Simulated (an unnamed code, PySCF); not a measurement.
# What PBE and CCSD(T) cost for CH2ClF3Si

CH2ClF3Si (SMILES FC(F)(F)[SiH2]Cl) has 8 atoms, and is taken here as neutral and with spin multiplicity 1. A run at the CCSD(T)/def2-TZVPP level (236 basis functions) took 4.9 min in the unnamed code, on 4 threads of an Arm Neoverse N1.

Neighbour distances: Si–Cl 2.04 Å, Si–C 1.93 Å, C–F 1.34 to 1.35 Å, Si–H 1.48 Å. Single points, computed with the unnamed code. Each run used 4 threads of an Arm Neoverse N1.

| Method | Basis | Energy (hartree) | Correlation energy (hartree) | HOMO–LUMO gap (eV) | Dipole (D) | Wall time | Notes |
| --- | --- | --- | --- | --- | --- | --- | --- |
| LDA | def2-TZVPP (236 functions) | −1083.86531 | – | 6.41 | – | 1.8 s |  |
| revPBE-D4 | def2-TZVPP (236 functions) | −1088.51287 | – | 6.63 | – | 3.0 s |  |
| B97M-V | def2-TZVPP (236 functions) | −1088.45179 | – | 7.30 | – | 13 s |  |
| r²SCAN-D4 | def2-TZVPP (236 functions) | −1088.55934 | – | 7.30 | 1.77 | 8.0 s | also forces |
| HSE06-D4 | def2-TZVPP (236 functions) | −1088.13088 | – | 8.18 | – | 5.5 s |  |
| PBE0-D4 | def2-TZVPP (236 functions) | −1088.15916 | – | 8.96 | – | 4.9 s |  |
| r²SCANh-D4 | def2-TZVPP (236 functions) | −1088.53743 | – | 8.16 | – | 8.5 s |  |
| B2PLYP | def2-TZVPP (236 functions) | −1088.31432 | – | – | – | 8.5 s | 14 frozen orbitals |
| MP2 | def2-QZVPP (428 functions) | −1087.36351 | −1.32007 | – | – | 28 s | 14 frozen orbitals |
| RPA@PBE | def2-TZVPP (236 functions) | −1087.80685 | −1.88394 | – | – | 7.5 s | 14 frozen orbitals |
| CCSD(T) | def2-TZVPP (236 functions) | −1087.29069 | −1.28360 | – | – | 4.9 min | 14 frozen orbitals |

With matching settings and hardware, B2PLYP/def2-TZVPP took about 4.7 times as long as LDA/def2-TZVPP, RPA@PBE/def2-TZVPP about 4.2 times and CCSD(T)/def2-TZVPP about 160 times. No ratio to LDA/def2-TZVPP is drawn for r²SCAN-D4/def2-TZVPP or MP2/def2-QZVPP, since the runs differ in settings.

Another geometry was used too. Neighbour distances: Si–Cl 2.05 Å, Si–C 1.93 Å, C–F 1.34 Å, Si–H 1.48 Å. NMR calculations, computed with PySCF 2.14.0 (with in-house routines). Settings: pcSseg-2 (258 functions); density fitting. Hardware for each run: 1 thread of an Arm Neoverse V1.

| Method | Mean C shielding (ppm) | Mean H shielding (ppm) | HOMO–LUMO gap (eV) |
| --- | --- | --- | --- |
| PBE | 37.8 | 25.94 | 6.50 |
| B3LYP | 41.3 | 26.34 | 8.42 |

The CCSD(T)/def2-TZVPP run was launched with `dft run in.yaml --threads 4 --pin off --events-out ev --progress --plain --max-ram 10444MiB`.

Times are wall-clock times, each measured once on a shared host, where other jobs can slow it. The times of the unnamed code are those of a development build of December 2026. Unless noted, its times include a search for a lower state from other starts. The results hold for the settings shown, and need not be converged.
